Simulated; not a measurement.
Ga16As16O: results and run times by method

The system is a supercell of composition Ga16As16O with a charge of −2 per cell. A run at the HSE06 level (33 atoms, 1×1×1 shifted k mesh) finished in 32 s, on one NVIDIA H100 GPU and 2 threads of an AMD EPYC 7R13 (Zen 3). Every run below took under a minute.

Cell: 33 atoms, edges of 9.812 Å, angles of 109.5°, 22.04 Å³ per atom. Single points with forces, computed with an electronic-structure code. Settings: no spin polarisation. Each run used one NVIDIA H100 GPU and 2 threads of an AMD EPYC 7R13 (Zen 3).

Method  Basis                         k mesh         Gap (eV)  Largest force (eV/Å)  Wall time
LDA     PAW (an earlier set), 420 eV  1×1×1 shifted  1.72      0.276                 5.6 s
PBE     PAW (an earlier set), 420 eV  2×2×2 shifted  1.82      0.049                 7.9 s
r²SCAN  PAW (an earlier set), 500 eV  1×1×1 shifted  2.23      0.262                 8.2 s
HSE06   PAW (an earlier set), 420 eV  1×1×1 shifted  2.74      0.282                 32 s

No ratio to PBE is drawn for r²SCAN or HSE06, since the runs differ in settings. From LDA to HSE06 the gap goes from 1.72 to 2.74 eV. At one k point in this cell, the results of HSE06 may be off.

Each time is the wall time of a single run on a host shared with other jobs, which makes it rough. Other jobs may have used the GPU too. The times of the program are those of a development build of December 2026. Gaps lie between the cell's highest filled and lowest empty level on the k mesh. The 1×1×1 mesh is coarse, and a denser one would cost more. Results belong to these settings; their convergence is not shown here.
